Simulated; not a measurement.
# What PBE and PBE0 cost for AlSi2H7O

AlSi2H7O has 11 atoms, and is taken here as neutral and with spin multiplicity 1. A geometry optimisation at the PBE0-D4/def2-SVP level (103 basis functions) took 25 s, on 2 threads of an Intel Xeon Platinum 8488C (Sapphire Rapids). Every run below took under a minute.

Neighbour distances at the start include: Al–Si 2.40 to 2.75 Å, Si–O 1.68 Å, Al–O 1.81 Å, Si–H 1.40 to 1.53 Å. Geometry optimisations, computed with an electronic-structure code. Settings: def2-SVP (103 functions).

| Method | Energy (hartree) | Dipole (D) | Wall time | Hardware |
| --- | --- | --- | --- | --- |
| PBE-D4 | −900.06430 | 0.11 | 12 s | 4 threads, Arm Neoverse V2 |
| PBE0-D4 | −900.15516 | 0.14 | 25 s | 2 threads, Intel Xeon Platinum 8488C (Sapphire Rapids) |

No cost ratio is given, since the runs differ in hardware and settings.

The PBE0-D4 run was launched with `dft run input.yaml --threads 2 --pin off --max-ram 3072MiB --backend cpu --events-out ev --progress --plain --runs-dir out`.

Each time is the wall time of a single run on a shared host, where other jobs can slow it. The times of the program are those of a development build of December 2026. Unless noted, its times include a search for a lower state from other starts. The results hold for the settings shown, and need not be converged.
